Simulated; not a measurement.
# The cost of calculations on C4H5BBrN

C4H5BBrN (SMILES NC1=CC=CB1Br) has 12 atoms, and is taken here as neutral and with spin multiplicity 1. A run at the CCSD(T)/def2-SVP level (141 basis functions) took 1.9 min, on 2 threads of an Intel Xeon at 2.5 GHz (Skylake/Cascade Lake).

Neighbour distances include: B–Br 1.91 Å, C–N 1.34 Å, C–C 1.37 to 1.46 Å, B–C 1.51 to 1.63 Å. Single points, computed with an electronic-structure code. Each one ran with 2 threads of an Intel Xeon at 2.5 GHz (Skylake/Cascade Lake).

| Method | Basis | Energy (hartree) | Correlation energy (hartree) | Wall time | Notes |
| --- | --- | --- | --- | --- | --- |
| MP2 | def2-TZVPP (304 functions) | −2807.21797 | −1.20006 | 53 s | 15 frozen orbitals |
| CCSD(T) | def2-SVP (141 functions) | −2806.51489 | −1.06886 | 1.9 min | 15 frozen orbitals |

No cost ratio is given, since the runs differ in settings.

Another geometry was used too. Neighbour distances include: B–Br 1.87 Å, C–N 1.35 Å, C–C 1.35 to 1.45 Å, B–C 1.52 to 1.62 Å. Single point, computed with an electronic-structure code. Settings: def2-SVP (141 functions); no search from other starts. r²SCAN-D4 took 7.3 s on 2 threads of an Intel Xeon at 2.5 GHz (Skylake/Cascade Lake). Result: energy −2808.56447 hartree, HOMO–LUMO gap 1.28 eV.

The CCSD(T)/def2-SVP run was launched with `dft run input.yaml --threads 2 --pin off --max-ram 5220MiB --events-out events.jsonl --progress --plain --runs-dir runs`.

Times are wall-clock times, each measured once on a host shared with other jobs, which makes it rough. The times of the program are those of a development build of December 2026. Unless noted, its times include a search for a lower state from other starts. The results hold for the settings shown, and need not be converged.
